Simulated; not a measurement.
# What r²SCAN50 and PBE0 cost for C2H5AlBr

C2H5AlBr has 9 atoms, and is taken here with a charge of +1 and with spin multiplicity 1. A run at the PBE0/def2-TZVPD level (219 basis functions) needed 9.6 s, on 2 threads of an Intel Xeon 6975P-C (Granite Rapids). Every run below took under ten seconds.

Neighbour distances: Al–Br 2.30 Å, Al–C 1.93 to 1.96 Å, C–H 1.09 to 1.10 Å. Single point, computed with an electronic-structure code. Settings: def2-TZVPD (219 functions). PBE0 took 9.6 s on 2 threads of an Intel Xeon 6975P-C (Granite Rapids). Result: energy −2895.00281 hartree.

Another geometry was used too. Neighbour distances: Al–Br 2.27 Å, Al–C 1.92 to 1.94 Å, C–H 1.09 Å. Single point, run with an electronic-structure code. Settings: def2-TZVPD (219 functions); density fitting. r²SCAN50-D4 took 2.8 s on 4 threads of an Intel Xeon Platinum 8488C (Sapphire Rapids). Result: energy −2895.40183 hartree.

The PBE0 run was launched with `dft run input.yaml --threads 2 --pin off --max-ram 4350MiB --events-out events.jsonl --progress --plain --runs-dir runs`.

Each time is the wall time of a single run on a shared host, where other jobs can slow it. The times of the program are those of a development build of December 2026. Unless noted, its times include a search for a lower state from other starts. The results hold for the settings shown, and need not be converged.
